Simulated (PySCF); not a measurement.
C2H6N2OSi at 5 levels of theory: results, times and hardware

C2H6N2OSi (SMILES C#C[Si](N)(N)O) has 12 atoms, and is taken here as neutral and with spin multiplicity 1. An NMR calculation at the B3LYP/pcSseg-1 level (139 basis functions) finished in 14 s in PySCF, on 1 thread of an Arm Neoverse V1. Every run below took under a minute.

Neighbour distances include: Si–O 1.67 Å, Si–N 1.71 Å, Si–C 1.85 Å, C–C 1.22 Å. NMR calculations, computed with PySCF 2.14.0 (with in-house routines). Settings: pcSseg-1 (139 functions); density fitting. Hardware for each run: 1 thread of an Arm Neoverse V1.

Method     Mean C shielding (ppm)  Mean H shielding (ppm)  HOMO–LUMO gap (eV)  Wall time
BP86       90.1                    30.26                   5.35                17 s
PBE        90.2                    30.20                   5.33                19 s
B3LYP      88.4                    30.38                   7.25                14 s
CAM-B3LYP  88.0                    30.28                   10.28               16 s
PBE0       91.4                    30.20                   7.73                12 s

On like hardware and at like settings, PBE0 took about 0.64 times as long as PBE. A ratio under one can come from fewer iterations or a quieter host. No ratio to PBE is drawn for B3LYP, because of possibly different loads on the hosts.

Each time is the wall time of a single run on a shared host, where other jobs can slow it. The results hold for the settings shown, and need not be converged.
